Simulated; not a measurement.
# LiAsH: results and run times by method

LiAsH has 3 atoms, and is taken here as neutral and with spin multiplicity 2. A run at the full CI/6-31G level (40 basis functions) took 2.6 min, on 1 thread of an Arm Neoverse V1. Every run below took under five minutes.

Neighbour distances: As–H 1.54 Å. No bond of normal length joins AsH and Li, which come within 3.55 Å. Single points, computed with an electronic-structure code. Hardware for each run: 1 thread of an Arm Neoverse V1.

| Method | Basis | Energy (hartree) | Correlation energy (hartree) | Wall time | Notes |
| --- | --- | --- | --- | --- | --- |
| LDA | 6-31G (40 functions) | −2240.09774 | – | 6.5 s | unrestricted |
| PBE | 6-31G (40 functions) | −2243.18414 | – | 10 s | unrestricted |
| r²SCAN | 6-31G (40 functions) | −2243.52160 | – | 23 s | unrestricted |
| HF | 6-31G (40 functions) | −2241.84053 | – | 1.4 s | unrestricted |
| B3LYP | 6-31G (40 functions) | −2243.59963 | – | 13 s | unrestricted |
| HSE06 | 6-31G (40 functions) | −2243.25877 | – | 15 s | unrestricted |
| ωB97M-V | 6-31G (40 functions) | −2243.40264 | – | 52 s | unrestricted |
| B2PLYP | 6-31G (40 functions) | −2243.09652 | – | 15 s | 15 frozen orbitals; unrestricted |
| MP2 | cc-pVDZ (46 functions) | −2242.23888 | −0.07607 | 3.2 s | 15 frozen orbitals; unrestricted; density fitting; also forces |
| RPA@PBE | 6-31G (40 functions) | −2241.93361 | −0.12826 | 14 s | 15 frozen orbitals; unrestricted |
| CCSD(T) | 6-31G (40 functions) | −2241.88577 | −0.04523 | 6.5 s | 15 frozen orbitals; unrestricted |
| CCSDT(Q) | 6-31G (40 functions) | −2241.85772 | −0.06347 | 11 s | 15 frozen orbitals; restricted open-shell |
| full CI | 6-31G (40 functions) | −2241.88496 | – | 2.6 min | 15 frozen orbitals; restricted open-shell |

No ratio to PBE/6-31G is drawn for the higher levels, because of different settings or searches for a lower state. ⟨S²⟩ of the unrestricted determinant reaches 1.77, against 0.75 for a pure spin state. The T1 diagnostic reaches 0.055, so coupled cluster is less dependable here than usual.

The full CI/6-31G run was launched with `dft run in.yaml --threads 1 --pin off --events-out ev --progress --plain --max-ram 2393MiB`.

Each time is the wall time of a single run on a shared host, where other jobs can slow it. The times of the program are those of a development build of December 2026. Unless noted, its times include a search for a lower state from other starts. The results hold for the settings shown, and need not be converged.
